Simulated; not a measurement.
Timings for Y16O24Cl: PBE, HSE06 and more

The system is a supercell of composition Y16O24Cl with a charge of −1 per cell. A run at the HSE06 level (41 atoms, 1×1×1 shifted k mesh) finished in 44 s, on 8 threads of an Intel Xeon Platinum 8375C (Ice Lake), building on an earlier run. Every run below took under a minute.

Cell: 41 atoms, edges of 9.229 Å, angles of 109.5°, 14.76 Å³ per atom. Single points with forces, run with an electronic-structure code. Settings: a 1×1×1 shifted k mesh; no spin polarisation. Each run used 8 threads of an Intel Xeon Platinum 8375C (Ice Lake).

Method  Basis                         Gap (eV)  Largest force (eV/Å)  Wall time  Notes
PBE     PAW (an earlier set), 550 eV  4.68      0.007                 6.6 s
r²SCAN  PAW (an earlier set), 500 eV  5.12      0.051                 8.2 s
HSE06   PAW (an earlier set), 420 eV  6.18      0.101                 44 s       started from an earlier run; also populations and analysis of states

No ratio to PBE is drawn for r²SCAN or HSE06, since the runs differ in settings.

The HSE06 run was launched with:
    dft run input.yaml --threads 8 --pin off --max-ram 18841MiB --backend cpu --events-out ev --progress --plain --runs-dir out

Times are wall-clock times, each measured once on a shared host, where other jobs can slow it. The times of the program are those of a development build of December 2026. Gaps lie between the cell's highest filled and lowest empty level on the k mesh. The 1×1×1 mesh is coarse, and a denser one would cost more. Results belong to these settings; their convergence is not shown here.
